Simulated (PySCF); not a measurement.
The cost of calculations on C2H3BBrFO2

C2H3BBrFO2 (SMILES OB(O)C(F)=CBr) has 10 atoms, and is taken here as neutral and with spin multiplicity 1. A run at the PBE0/def2-SVP level (131 basis functions) needed 4.3 s in PySCF, on 1 thread of an Intel Xeon 6975P-C (Granite Rapids). Every run below took under a minute.

Neighbour distances include: C–Br 1.86 Å, C–F 1.37 Å, B–O 1.34 to 1.35 Å, C–C 1.33 Å. NMR calculation, run with PySCF 2.14.0 (with in-house routines). Settings: pcSseg-1 (158 functions); density fitting; continuum solvent, water. ωB97X-D took 15 s on 1 thread of an Intel Xeon 6975P-C (Granite Rapids). Result: mean C shielding 34.8 ppm, mean H shielding 25.75 ppm, HOMO–LUMO gap 9.90 eV.

The geometry is the same as above. Single point, computed with PySCF 2.14.0 (with in-house routines). Settings: def2-SVP (131 functions); density fitting; continuum solvent, water. PBE0 took 4.3 s on 1 thread of an Intel Xeon 6975P-C (Granite Rapids). Result: energy −2926.15742 hartree, HOMO–LUMO gap 6.30 eV, dipole 1.70 D.

Each time is the wall time of a single run on a host shared with other jobs, which makes it rough. The results hold for the settings shown, and need not be converged.
